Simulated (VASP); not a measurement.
# Ba3Sr5O8: results and run times by method

The system is a periodic cell of composition Ba3Sr5O8. A run at the r²SCAN level (16 atoms, 2×2×2 shifted k mesh) finished in 18 min in VASP, with 1 MPI rank on an AMD EPYC (Zen 5).

Cell: 16 atoms, space group P1, edges of 7.442 Å, angles of 60°, 18.22 Å³ per atom. Single points with forces, stress and fields on a grid, computed with VASP 6.6.1. Settings: a 2×2×2 shifted k mesh; no spin polarisation; symmetry off. Each one ran with 1 MPI rank on an AMD EPYC (Zen 5).
- PBEsol (plane waves to 700 eV with PAW (Ba_sv, O, Sr_sv)): 3.1 min; gap 3.14 eV, pressure 2.7 GPa, largest force 1.402 eV/Å
- r²SCAN (plane waves to 770 eV with PAW (Ba_sv, O, Sr_sv)): 18 min; gap 3.65 eV, pressure 5.1 GPa, largest force 1.590 eV/Å

No ratio is drawn from the two times, since the runs differ in settings. The forces show that the atoms are well away from equilibrium. The time of r²SCAN includes a first step with PBE, which took 4.1 min.

Each step of the r²SCAN run was launched with `mpirun -np 1 vasp_std > vasp.out`.

Times are wall-clock times, each measured once on a shared host, where other jobs can slow it. Gaps are read on the k mesh, which can miss the band edges. Results belong to these settings; their convergence is not shown here.
